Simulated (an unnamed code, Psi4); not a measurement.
# How long does CCSD(T) take for CrF3?

CrF3 has 4 atoms, and is taken here with a charge of +1 and with spin multiplicity 3, which need not be its ground state. A run at the CCSD(T)/def2-TZVPP level (157 basis functions) took 2.8 min in the unnamed code, on 4 threads of an Arm Neoverse V1, building on an earlier run.

Neighbour distances: Cr–F 1.71 Å. Single points, run with Psi4 1.11. Settings: unrestricted.

| Method | Basis | Energy (hartree) | Correlation energy (hartree) | Hardware | Notes |
| --- | --- | --- | --- | --- | --- |
| PBE | def2-SVP (73 functions) | −1342.85394 | – | 1 thread, Intel Xeon Platinum 8488C (Sapphire Rapids) |  |
| TPSS | def2-SVP (73 functions) | −1343.41539 | – | 1 thread, Intel Xeon Platinum 8488C (Sapphire Rapids) |  |
| r²SCAN | def2-SVP (73 functions) | −1343.19383 | – | 1 thread, Intel Xeon Platinum 8488C (Sapphire Rapids) | also forces |
| HF | 3-21G (54 functions) | −1334.58289 | – | 1 thread, AMD EPYC 7R13 (Zen 3) |  |
| B3LYP | def2-SVP (73 functions) | −1343.32684 | – | 1 thread, Intel Xeon Platinum 8488C (Sapphire Rapids) |  |
| HSE06 | def2-SVP (73 functions) | −1342.85188 | – | 1 thread, AMD EPYC 7R13 (Zen 3) |  |
| PBE0 | def2-SVP (73 functions) | −1342.80371 | – | 1 thread, Intel Xeon Platinum 8488C (Sapphire Rapids) |  |
| DSD-PBEP86 | def2-SVP (73 functions) | −1342.27295 | – | 1 thread, AMD EPYC 7R13 (Zen 3) | 8 frozen orbitals; density fitting for correlation |
| MP3 | def2-SVP (73 functions) | −1341.67473 | −0.84557 | 1 thread, AMD EPYC 7R13 (Zen 3) | 8 frozen orbitals |

⟨S²⟩ of the unrestricted determinant reaches 2.81, against 2.00 for a pure spin state.

Another geometry was used too. Neighbour distances: Cr–F 1.73 Å. Single points, run with the unnamed code. Settings: unrestricted; no search from other starts; started from an earlier run. Each run used 4 threads of an Arm Neoverse V1.

| Method | Basis | Energy (hartree) | Correlation energy (hartree) | Wall time | Notes |
| --- | --- | --- | --- | --- | --- |
| PBE-D4 | def2-TZVP (138 functions) | −1343.38406 | – | 11 s |  |
| r²SCAN-D4 | def2-TZVP (138 functions) | −1343.72785 | – | 13 s |  |
| PBE0-D4 | def2-TZVP (138 functions) | −1343.33679 | – | 5.5 s |  |
| CCSD(T) | def2-TZVPP (157 functions) | −1342.71646 | −1.31751 | 2.8 min | 8 frozen orbitals |

No ratio to PBE-D4/def2-TZVP is drawn for r²SCAN-D4/def2-TZVP, PBE0-D4/def2-TZVP or CCSD(T)/def2-TZVPP, because of different settings or a start from an earlier run.

The CCSD(T)/def2-TZVPP run was launched with `dft run in.yaml --threads 4 --pin off --events-out ev --progress --plain --max-ram 3916MiB`.

Each time is the wall time of a single run on a host shared with other jobs, which makes it rough. The times of the unnamed code are those of a development build of December 2026. The results hold for the settings shown, and need not be converged.
